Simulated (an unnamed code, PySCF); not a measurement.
# C6H14S: results and run times by method

C6H14S (SMILES CC(C)SC(C)C) has 21 atoms, and is taken here as neutral and with spin multiplicity 1. A run at the CCSD(T)/cc-pVDZ level (166 basis functions) needed 26 s in the unnamed code, on 4 threads of an Intel Xeon at 2.7 GHz.

Neighbour distances: C–S 1.83 Å, C–C 1.52 to 1.53 Å, C–H 1.09 Å. Single points, run with the unnamed code. Hardware for each run: 4 threads of an Intel Xeon at 2.7 GHz.

| Method | Basis | Energy (hartree) | Dipole (D) | Wall time | Notes |
| --- | --- | --- | --- | --- | --- |
| PBE-D4 | def2-TZVPP | −634.87183 | 1.55 | 11 s | also forces |
| r²SCAN-D4 | def2-TZVPP | −635.19585 | 1.65 | 15 s | also forces |
| B3LYP-D4 | def2-TZVPP | −635.42832 | 1.58 | 21 s | also forces |
| PBE0-D4 | def2-TZVPP | −634.95038 | 1.62 | 20 s | also forces |
| ωB97M-V | def2-TZVPP | −635.20459 | 1.59 | 40 s | also forces |
| B2PLYP | def2-TZVPP | −635.00791 | – | 30 s |  |
| MP2 | cc-pVTZ (404 functions) | −634.24074 | – | 19 s |  |
| CCSD(T) | cc-pVDZ (166 functions) | −634.05525 | – | 26 s |  |

At the same numerical settings on the same kind of machine, r²SCAN-D4/def2-TZVPP took about 1.4 times as long as PBE-D4/def2-TZVPP, and ωB97M-V/def2-TZVPP about 3.7 times. No ratio to PBE-D4/def2-TZVPP is drawn for B2PLYP/def2-TZVPP, MP2/cc-pVTZ or CCSD(T)/cc-pVDZ, since the runs differ in settings.

Another geometry was used too. Neighbour distances: C–S 1.84 Å, C–C 1.52 Å, C–H 1.09 Å. NMR calculations, computed with PySCF 2.14.0 (with in-house routines). Settings: density fitting. Hardware for each run: 1 thread of an Arm Neoverse V1.

| Method | Basis | Mean C shielding (ppm) | Mean H shielding (ppm) | HOMO–LUMO gap (eV) | Notes |
| --- | --- | --- | --- | --- | --- |
| OPBE | def2-SVPD (259 functions) | 165.0 | 30.31 | 4.90 |  |
| PBE0 | pcSseg-1 (196 functions) | 154.7 | 30.22 | 7.15 | also field gradients |

The CCSD(T)/cc-pVDZ run was launched with `dft run input.yaml --threads 4 --pin off --max-ram 11264MiB --backend cpu --events-out ev --progress --plain --runs-dir out`.

Times are wall-clock times, each measured once on a shared host, where other jobs can slow it. The unnamed code was a development build of December 2026, and later builds may differ in speed. Unless noted, its times include a search for a lower state from other starts. The results hold for the settings shown, and need not be converged.
